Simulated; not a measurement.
# C10H23AlO at 6 levels of theory: results, times and hardware

C10H23AlO has 35 atoms, and is taken here as neutral and with spin multiplicity 1. A run at the MP2/def2-SVP level (287 basis functions) took 14 s, on 4 threads of an Arm Neoverse V1, building on an earlier run.

Neighbour distances include: Al–O 2.01 Å, Al–C 1.99 to 2.00 Å, C–O 1.44 to 1.45 Å, C–C 1.53 to 1.55 Å. Single points, run with an electronic-structure code. Settings: no search from other starts. Each run used 4 threads of an Arm Neoverse V1.
- PBE-D4 (def2-SVP, 287 functions; started from an earlier run): 7.0 s; energy −711.40368 hartree, HOMO–LUMO gap 4.87 eV
- r²SCAN-D4 (def2-TZVP, 516 functions; started from an earlier run): 27 s; energy −712.45440 hartree, HOMO–LUMO gap 5.37 eV
- HF (6-31G, 158 functions): 2.9 s; energy −708.63777 hartree, HOMO–LUMO gap 13.82 eV
- B3LYP-D4 (6-31G, 158 functions): 6.5 s; energy −712.51271 hartree, HOMO–LUMO gap 6.83 eV
- PBE0-D4 (def2-SVP, 287 functions; started from an earlier run): 14 s; energy −711.51552 hartree, HOMO–LUMO gap 7.03 eV
- MP2 (def2-SVP, 287 functions; 16 frozen orbitals; started from an earlier run): 14 s; energy −710.14070 hartree, correlation energy −1.69572 hartree

On like hardware and at like settings, B3LYP-D4/6-31G took about 2.3 times as long as HF/6-31G. No ratio to HF/6-31G is drawn for PBE0-D4/def2-SVP or MP2/def2-SVP, since the runs differ in settings.

The MP2/def2-SVP run was launched with `dft run in.yaml --threads 4 --pin off --events-out ev --progress --plain --max-ram 6963MiB`.

Each time is the wall time of a single run on a shared host, where other jobs can slow it. The times of the program are those of a development build of December 2026. Results belong to these settings; their convergence is not shown here.
